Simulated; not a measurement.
# The cost of calculations on Pa2Ge

The system is a crystal of composition Pa2Ge. A run at the r²SCAN level (3 atoms, 10×10×10 k mesh) took 24 s, on 2 threads of an Intel Xeon Platinum 8375C (Ice Lake). Every run below took under a minute.

Cell: 3 atoms, space group Fm-3m, edges of 4.782 Å, angles of 60°, 25.77 Å³ per atom. Single points with forces, stress and populations, run with an electronic-structure code. Settings: a 10×10×10 k mesh; spin-polarised. Each one ran with 2 threads of an Intel Xeon Platinum 8375C (Ice Lake).
- PBE (plane waves to 420 eV with PAW): 23 s; no gap, pressure −0.1 GPa, net moment 0.16 μB
- r²SCAN (plane waves to 500 eV with PAW; also fields on a grid): 24 s; no gap, pressure 1.1 GPa, net moment 2.69 μB

No ratio is drawn from the two times, since the runs differ in settings.

The r²SCAN run was launched with `dft run input.yaml --threads 2 --pin off --max-ram 3072MiB --backend cpu --events-out ev --progress --plain --runs-dir out`.

Each time is the wall time of a single run on a shared host, where other jobs can slow it. The program was a development build of December 2026, and later builds may differ in speed. With spin, its times can include a search for a lower state. Results belong to these settings; their convergence is not shown here.
